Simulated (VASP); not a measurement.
# La6N: results and run times by method

The system is a crystal of composition La6N. A run at the r²SCAN level (7 atoms, 8×8×2 k mesh) took 20 min in VASP, with 1 MPI rank on an AMD EPYC (Zen 5).

Cell: 7 atoms, space group P4/mmm, edges of 3.807, 3.807 and 15.500 Å, angles of 90°, 32.10 Å³ per atom. Single points with forces and stress, run with VASP 6.6.1. Settings: plane waves to 520 eV with PAW (La, N); an 8×8×2 k mesh; no spin polarisation.
- PBE: 8.9 min with 1 MPI rank on an AMD EPYC 7R43 (Zen 3); no gap, pressure 0.0 GPa, largest force 0.008 eV/Å
- r²SCAN (also fields on a grid): 20 min with 1 MPI rank on an AMD EPYC (Zen 5); no gap, pressure 0.0 GPa, largest force 0.026 eV/Å

No cost ratio is given, since the runs differ in hardware and settings. The time of r²SCAN includes a first step with PBE, which took 4.2 min.

Each step of the r²SCAN run was launched with `mpirun -np 1 vasp_std > vasp.out`.

Times are wall-clock times, each measured once on a host shared with other jobs, which makes it rough. Results belong to these settings; their convergence is not shown here.
